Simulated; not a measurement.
# The cost of calculations on CHCuFGaO

CHCuFGaO has 6 atoms, and is taken here as neutral and with spin multiplicity 1. A run at the CCSD(T)/def2-SVP level (110 basis functions) took 27 s, on 2 threads of an Arm Neoverse V1. Every run below took under a minute.

Neighbour distances include: Cu–Ga 2.40 Å, Ga–F 1.77 Å, Ga–O 2.33 Å, Cu–C 1.91 Å. Single points, computed with an electronic-structure code. Hardware for each run: 2 threads of an Arm Neoverse V1.
- MP2 (def2-TZVPP, 219 functions; 17 frozen orbitals): 9.6 s; energy −3776.76316 hartree, correlation energy −1.73035 hartree
- CCSD(T) (def2-SVP, 110 functions; 17 frozen orbitals): 27 s; energy −3775.39187 hartree, correlation energy −1.10212 hartree

No ratio is drawn from the two times, since the runs differ in settings.

The CCSD(T)/def2-SVP run was launched with `dft run input.yaml --threads 2 --pin off --max-ram 4350MiB --events-out events.jsonl --progress --plain --runs-dir runs`.

Each time is the wall time of a single run on a host shared with other jobs, which makes it rough. The program was a development build of December 2026, and later builds may differ in speed. Unless noted, its times include a search for a lower state from other starts. The results hold for the settings shown, and need not be converged.
